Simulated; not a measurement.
# How long does PBE0 take for CAuIO?

CAuIO has 4 atoms, and is taken here with a charge of +1 and with spin multiplicity 2. A run at the PBE0-D4/def2-TZVP level (152 basis functions) took 23 s, on 2 threads of an Intel Xeon Platinum 8375C (Ice Lake), building on an earlier run. Every run below took under a minute.

Neighbour distances: Au–I 2.55 Å, Au–C 1.93 Å, C–O 1.13 Å. Single points, run with an electronic-structure code. Settings: def2-TZVP (152 functions); unrestricted; no search from other starts; core potential; started from an earlier run. Each one ran with 2 threads of an Intel Xeon Platinum 8375C (Ice Lake).

| Method | Energy (hartree) | Wall time |
| --- | --- | --- |
| LDA | −545.07735 | 7.5 s |
| PBE-D4 | −546.48019 | 14 s |
| r²SCAN-D4 | −546.68501 | 33 s |
| BHLYP-D4 | −546.32418 | 29 s |
| CAM-B3LYP-D4 | −546.47890 | 31 s |
| PBE0-D4 | −546.44992 | 23 s |

No ratio to PBE-D4 is drawn for the higher levels, because of a start from an earlier run.

The PBE0-D4 run was launched with `dft run in.yaml --threads 2 --pin off --events-out ev --progress --plain --max-ram 4352MiB`.

Each time is the wall time of a single run on a host shared with other jobs, which makes it rough. The times of the program are those of a development build of December 2026. The results hold for the settings shown, and need not be converged.
